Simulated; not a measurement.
# What ωB97X and RPA@r²SCAN cost for CH3BOSe

CH3BOSe has 7 atoms, and is taken here as neutral and with spin multiplicity 3, which need not be its ground state. A run at the RPA@r²SCAN/cc-pVTZ level (175 basis functions) finished in 33 s, on 2 threads of an Arm Neoverse V1.

Neighbour distances include: C–Se 1.78 Å, B–Se 2.31 Å, C–O 1.30 Å, B–C 1.53 Å. Single point, computed with an electronic-structure code. Settings: cc-pVTZ (175 functions); unrestricted. RPA@r²SCAN (no frozen orbitals) took 33 s on 2 threads of an Arm Neoverse V1. Result: energy −2540.14041 hartree, correlation energy −1.20847 hartree.

Another geometry was used too. Neighbour distances include: C–Se 1.79 Å, B–Se 2.37 Å, C–O 1.25 Å, B–C 1.53 Å. The geometry need not be a minimum. Single point with forces, computed with an electronic-structure code. Settings: def2-SVPD (128 functions); unrestricted; no search from other starts. ωB97X took 6.0 s on 2 threads of an Arm Neoverse V1. Result: energy −2540.96617 hartree, dipole 1.74 D.

The RPA@r²SCAN/cc-pVTZ run was launched with `dft run in.yaml --threads 2 --pin off --events-out ev --progress --plain --max-ram 4352MiB`.

Times are wall-clock times, each measured once on a shared host, where other jobs can slow it. The times of the program are those of a development build of December 2026. Unless noted, its times include a search for a lower state from other starts. Results belong to these settings; their convergence is not shown here.
